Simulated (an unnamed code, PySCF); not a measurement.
Timings for C5H4N2O: r²SCAN, CCSD(T) and more

C5H4N2O (SMILES O=Cc1ncccn1) has 12 atoms, and is taken here as neutral and with spin multiplicity 1. A run at the CCSD(T)/def2-SVP level (132 basis functions) took 16 s in the unnamed code, on 4 threads of an Arm Neoverse V2.

Neighbour distances: C–O 1.20 Å, C–N 1.33 to 1.34 Å, C–C 1.40 to 1.51 Å, C–H 1.09 to 1.12 Å. Single points, computed with the unnamed code. Each run used 4 threads of an Arm Neoverse V2.

Method   Basis                       Energy (hartree)  Correlation energy (hartree)  Wall time  Notes
MP2      def2-TZVPP (304 functions)  −376.93828        −1.38653                      5.1 s      8 frozen orbitals
CCSD(T)  def2-SVP (132 functions)    −376.33486        −1.21196                      16 s       8 frozen orbitals

No ratio is drawn from the two times, since the runs differ in settings.

Another geometry was used too. Neighbour distances: C–O 1.20 Å, C–N 1.32 to 1.33 Å, C–C 1.39 to 1.49 Å, C–H 1.08 to 1.11 Å. TDDFT calculation with polarisability, computed with PySCF 2.14.0 (with in-house routines). Settings: def2-SVPD (195 functions); density fitting; PBE0 (6 singlets and 2 triplets). Result: lowest singlet excitation 3.32 eV, HOMO–LUMO gap 5.21 eV.

Neighbour distances: C–O 1.20 Å, C–N 1.32 to 1.33 Å, C–C 1.39 to 1.49 Å, C–H 1.08 to 1.11 Å. Single point, run with the unnamed code. Settings: def2-SVP (132 functions); no search from other starts. r²SCAN-D4 took 1.2 s on 4 threads of an Arm Neoverse V2. Result: energy −377.15281 hartree.

The CCSD(T)/def2-SVP run was launched with:
    dft run input.yaml --threads 4 --pin off --max-ram 7830MiB --events-out events.jsonl --progress --plain --runs-dir runs

Times are wall-clock times, each measured once on a shared host, where other jobs can slow it. The times of the unnamed code are those of a development build of December 2026. Unless noted, its times include a search for a lower state from other starts. Results belong to these settings; their convergence is not shown here.
